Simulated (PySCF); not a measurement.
# Timings for C3H8OSSi: KT2 and PBE0

C3H8OSSi (SMILES CSC=CO[SiH3]) has 14 atoms, and is taken here as neutral and with spin multiplicity 1. An NMR calculation at the PBE0/pcSseg-1 level (156 basis functions) finished in 29 s in PySCF, on 1 thread of an Arm Neoverse N1. Every run below took under five minutes.

Neighbour distances include: C–S 1.75 to 1.80 Å, Si–O 1.68 Å, C–O 1.35 Å, C–C 1.34 Å. NMR calculations, computed with PySCF 2.14.0 (with in-house routines). Settings: density fitting. Each run used 1 thread of an Arm Neoverse N1.
- KT2 (pcSseg-2, 342 functions): 2.1 min; mean C shielding 95.3 ppm, mean H shielding 27.01 ppm, HOMO–LUMO gap 3.82 eV
- PBE0 (pcSseg-1, 156 functions; continuum solvent, dichloromethane): 29 s; mean C shielding 94.3 ppm, mean H shielding 27.21 ppm, HOMO–LUMO gap 6.28 eV

No cost ratio is given, since the runs differ in settings.

Each time is the wall time of a single run on a host shared with other jobs, which makes it rough. The results hold for the settings shown, and need not be converged.
